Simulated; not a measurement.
# Timings for C3H3FLiNa: HF and r²SCAN

C3H3FLiNa has 9 atoms, and is taken here as neutral and with spin multiplicity 1. A run at the r²SCAN-D4/def2-SVP level (95 basis functions) finished in 1.6 s, on 2 threads of an Arm Neoverse V2.

Neighbour distances include: Na–C 2.23 to 2.60 Å, C–C 1.27 to 1.33 Å, Li–F 1.55 Å, Li–C 2.13 to 2.29 Å. Single points, computed with an electronic-structure code. Each run used 2 threads of an Arm Neoverse V2.

| Method | Basis | Energy (hartree) | Wall time | Notes |
| --- | --- | --- | --- | --- |
| r²SCAN-D4 | def2-SVP (95 functions) | −385.39899 | 1.6 s | no search from other starts |
| HF | STO-3G (37 functions) | −379.10878 | 0.20 s |  |

No ratio is drawn from the two times, since the runs differ in settings.

The r²SCAN-D4/def2-SVP run was launched with `dft run input.yaml --threads 2 --pin off --max-ram 4350MiB --events-out events.jsonl --progress --plain --runs-dir runs`.

Times are wall-clock times, each measured once on a host shared with other jobs, which makes it rough. The program was a development build of December 2026, and later builds may differ in speed. Unless noted, its times include a search for a lower state from other starts. Results belong to these settings; their convergence is not shown here.
